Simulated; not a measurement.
# The cost of calculations on C6H7Cl2

C6H7Cl2 (SMILES ClC(Cl)C1C=C[CH+]C1) has 15 atoms, and is taken here with a charge of +1 and with spin multiplicity 1. A run at the CCSD(T)/def2-SVP level (155 basis functions) finished in 36 s, on 4 threads of an Arm Neoverse V2.

Neighbour distances: C–Cl 1.78 to 1.80 Å, C–C 1.39 to 1.54 Å, C–H 1.09 to 1.11 Å. Single points, run with an electronic-structure code. Hardware for each run: 4 threads of an Arm Neoverse V2.
- MP2 (def2-TZVPP, 368 functions; 16 frozen orbitals): 10 s; energy −1151.41831 hartree, correlation energy −1.32023 hartree
- CCSD(T) (def2-SVP, 155 functions; 16 frozen orbitals): 36 s; energy −1150.68772 hartree, correlation energy −1.16196 hartree

No ratio is drawn from the two times, since the runs differ in settings.

Another geometry was used too. Neighbour distances: C–Cl 1.78 to 1.79 Å, C–C 1.38 to 1.55 Å, C–H 1.08 to 1.10 Å. Single point, computed with an electronic-structure code. Settings: def2-SVP (155 functions); no search from other starts. r²SCAN-D4 took 2.1 s on 4 threads of an Arm Neoverse V2. Result: energy −1152.27871 hartree.

The CCSD(T)/def2-SVP run was launched with `dft run input.yaml --threads 4 --pin off --max-ram 7830MiB --events-out events.jsonl --progress --plain --runs-dir runs`.

Each time is the wall time of a single run on a host shared with other jobs, which makes it rough. The times of the program are those of a development build of December 2026. Unless noted, its times include a search for a lower state from other starts. The results hold for the settings shown, and need not be converged.
